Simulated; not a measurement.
# Cu2H4O4: results and run times by method

Cu2H4O4 has 10 atoms, and is taken here with a charge of −1 and with spin multiplicity 4, which need not be its ground state. A run at the PBE0-D4/def2-TZVPD level (292 basis functions) needed 1.9 min, on 4 threads of an Arm Neoverse V1. Every run below took under five minutes.

Neighbour distances: Cu–Cu 2.84 Å, Cu–O 1.80 to 1.95 Å, O–H 0.98 Å. Single points, run with an electronic-structure code. Settings: def2-TZVPD (292 functions); unrestricted; no search from other starts. Each one ran with 4 threads of an Arm Neoverse V1.

| Method | Energy (hartree) | Wall time | Notes |
| --- | --- | --- | --- |
| PBE-D4 | −3583.77496 | 12 s | started from an earlier run |
| r²SCAN-D4 | −3584.40010 | 30 s | started from an earlier run |
| PBE0-D4 | −3583.73864 | 1.9 min |  |

No ratio to PBE-D4 is drawn for r²SCAN-D4 or PBE0-D4, because of different settings or a start from an earlier run. The highest filled level lies above zero in at least one run, where the extra charge is then held only by the finite basis.

The PBE0-D4 run was launched with `dft run in.yaml --threads 4 --pin off --events-out ev --progress --plain --max-ram 4787MiB`.

Times are wall-clock times, each measured once on a host shared with other jobs, which makes it rough. The times of the program are those of a development build of December 2026. The results hold for the settings shown, and need not be converged.
